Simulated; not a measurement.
# Si54SbO107 at 2 levels of theory: results, times and hardware

The system is a supercell of composition Si54SbO107 with a charge of −1 per cell. A run at the HSE06 level (162 atoms, 1×1×1 shifted k mesh) needed 82 s, on one NVIDIA GB200 GPU and 8 threads of an Arm Neoverse V2. Every run below took under five minutes.

Cell: 162 atoms, edges of 14.852, 14.852 and 10.886 Å, angles of 90°, 90° and 120°, 12.84 Å³ per atom. Single point with forces, populations and analysis of states, run with an electronic-structure code. Settings: plane waves to 420 eV with PAW; a 1×1×1 shifted k mesh; no spin polarisation; symmetry off. HSE06 took 82 s on one NVIDIA GB200 GPU and 8 threads of an Arm Neoverse V2. Result: gap 3.43 eV, largest force 0.360 eV/Å.

Starting cell: 162 atoms, edges of 14.852, 14.852 and 10.886 Å, angles of 90°, 90° and 120°, 12.84 Å³ per atom. Its atoms' positions may differ from those above. Relaxation of the atoms, run with an electronic-structure code. Further output: populations. Settings: plane waves to 420 eV with PAW; a 1×1×1 shifted k mesh; no spin polarisation; symmetry off. PBEsol took 19 s on one NVIDIA GB200 GPU and 8 threads of an Arm Neoverse V2. Result: gap 2.31 eV.

The HSE06 run was launched with `dft run in.yaml --threads 8 --pin off --max-ram 118750MiB --runs-dir r --events-out ev --progress --plain --backend cuda --devices 0, --max-vram 170GiB`.

Times are wall-clock times, each measured once on a host shared with other jobs, which makes it rough. Other jobs may have used the GPU too. The program was a development build of December 2026, and later builds may differ in speed. Gaps lie between the cell's highest filled and lowest empty level on the k mesh. The results hold for the settings shown, and need not be converged.
